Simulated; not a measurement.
# Timings for SnGeNH2F: HF and r²SCAN

SnGeNH2F (SMILES [NH2][Sn]#[Ge][F]) has 6 atoms, and is taken here as neutral and with spin multiplicity 3, which need not be its ground state. A run at the r²SCAN-D4/def2-SVP level (96 basis functions) took 5.7 s, on 1 thread of an Intel Xeon Platinum 8259CL (Cascade Lake).

Neighbour distances: Sn–Ge 2.65 Å, Sn–N 2.04 Å, Ge–F 1.84 Å, N–H 1.01 Å. Single points, computed with an electronic-structure code. Settings: unrestricted. Hardware for each run: 1 thread of an Intel Xeon Platinum 8259CL (Cascade Lake).
- r²SCAN-D4 (def2-SVP, 96 functions; no search from other starts; core potential): 5.7 s; energy −2446.73696 hartree
- HF (STO-3G, 57 functions): 6.9 s; energy −8167.93213 hartree

No cost ratio is given, since the runs differ in settings.

The r²SCAN-D4/def2-SVP run was launched with `dft run input.yaml --threads 1 --pin off --max-ram 2610MiB --events-out events.jsonl --progress --plain --runs-dir runs`.

Times are wall-clock times, each measured once on a host shared with other jobs, which makes it rough. The program was a development build of December 2026, and later builds may differ in speed. Unless noted, its times include a search for a lower state from other starts. Results belong to these settings; their convergence is not shown here.
